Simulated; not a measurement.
# Timings for C12H30I2P2Pd: PBE, MP2 and more

C12H30I2P2Pd has 47 atoms, and is taken here as neutral and with spin multiplicity 1. A run at the MP2/def2-TZVP level (766 basis functions) needed 15 s, on one NVIDIA H100 GPU and 4 threads of an AMD EPYC 7R13 (Zen 3), building on an earlier run. Every run below took under a minute.

Neighbour distances include: Pd–I 2.65 to 2.68 Å, Pd–P 2.35 to 2.36 Å, C–P 1.85 to 1.86 Å, C–C 1.53 Å. Single points, run with an electronic-structure code. Settings: def2-TZVP (766 functions); no search from other starts; core potential; started from an earlier run. Hardware for each run: one NVIDIA H100 GPU and 4 threads of an AMD EPYC 7R13 (Zen 3).

| Method | Energy (hartree) | Correlation energy (hartree) | HOMO–LUMO gap (eV) | Dipole (D) | Wall time | Notes |
| --- | --- | --- | --- | --- | --- | --- |
| PBE-D4 | −1880.84873 | – | 2.09 | 0.51 | 9.0 s | density fitting; also forces |
| B97M-V | −1881.58829 | – | 2.50 | – | 11 s | density fitting |
| r²SCAN-D4 | −1881.74385 | – | 2.34 | – | 7.0 s | density fitting |
| PBE0-D4 | −1881.01122 | – | 3.97 | – | 8.0 s | density fitting |
| MP2 | −1878.01450 | −3.95957 | – | – | 15 s | 30 frozen orbitals |

No ratio to PBE-D4 is drawn for the higher levels, since the runs differ in settings.

The MP2 run was launched with `dft run in.yaml --threads 4 --pin off --events-out ev --progress --plain --max-ram 66560MiB --backend cuda --devices 0, --max-vram 37GiB`.

Times are wall-clock times, each measured once on a shared host, where other jobs can slow it. Other jobs may have used the GPU too. The program was a development build of December 2026, and later builds may differ in speed. The results hold for the settings shown, and need not be converged.
